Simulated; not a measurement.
# CH7BGe: results and run times by method

CH7BGe has 10 atoms, and is taken here with a charge of −1 and with spin multiplicity 2. A run at the revPBE0/def2-TZVPD level (191 basis functions) took 10 s, on 2 threads of an Arm Neoverse V2. Every run below took under a minute.

Neighbour distances include: Ge–C 1.99 Å, B–C 1.53 Å, Ge–H 1.54 Å, C–H 1.09 Å. Single points, computed with an electronic-structure code. Settings: unrestricted. Hardware for each run: 2 threads of an Arm Neoverse V2.
- revPBE0 (def2-TZVPD, 191 functions): 10 s; energy −2143.98315 hartree
- ωB97X (STO-3G, 35 functions; also forces): 0.75 s; energy −2119.28738 hartree

No cost ratio is given, since the runs differ in settings.

The revPBE0/def2-TZVPD run was launched with `dft run in.yaml --threads 2 --pin off --events-out ev --progress --plain --max-ram 4352MiB`.

Times are wall-clock times, each measured once on a host shared with other jobs, which makes it rough. The program was a development build of December 2026, and later builds may differ in speed. Unless noted, its times include a search for a lower state from other starts. Results belong to these settings; their convergence is not shown here.
